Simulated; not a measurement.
# CH2OSbSi at 2 levels of theory: results, times and hardware

CH2OSbSi (SMILES [CH]1[SiH]2[O][Sb]12) has 6 atoms, and is taken here as neutral and with spin multiplicity 2. A run at the r²SCAN-D4/def2-SVP level (82 basis functions) finished in 6.9 s, on 1 thread of an Arm Neoverse V2. Every run below took under a minute.

Neighbour distances include: Si–Sb 2.87 Å, Sb–O 2.36 Å, C–Sb 2.10 Å, Si–O 1.57 Å. Single points, computed with an electronic-structure code. Settings: unrestricted. Each one ran with 1 thread of an Arm Neoverse V2.
- r²SCAN-D4 (def2-SVP, 82 functions; no search from other starts; core potential): 6.9 s; energy −644.04878 hartree
- HF (STO-3G, 48 functions): 10 s; energy −6649.25761 hartree

No cost ratio is given, since the runs differ in settings. ⟨S²⟩ of the unrestricted determinant reaches 1.86, against 0.75 for a pure spin state.

The r²SCAN-D4/def2-SVP run was launched with `dft run input.yaml --threads 1 --pin off --max-ram 2610MiB --events-out events.jsonl --progress --plain --runs-dir runs`.

Times are wall-clock times, each measured once on a shared host, where other jobs can slow it. The times of the program are those of a development build of December 2026. Unless noted, its times include a search for a lower state from other starts. The results hold for the settings shown, and need not be converged.
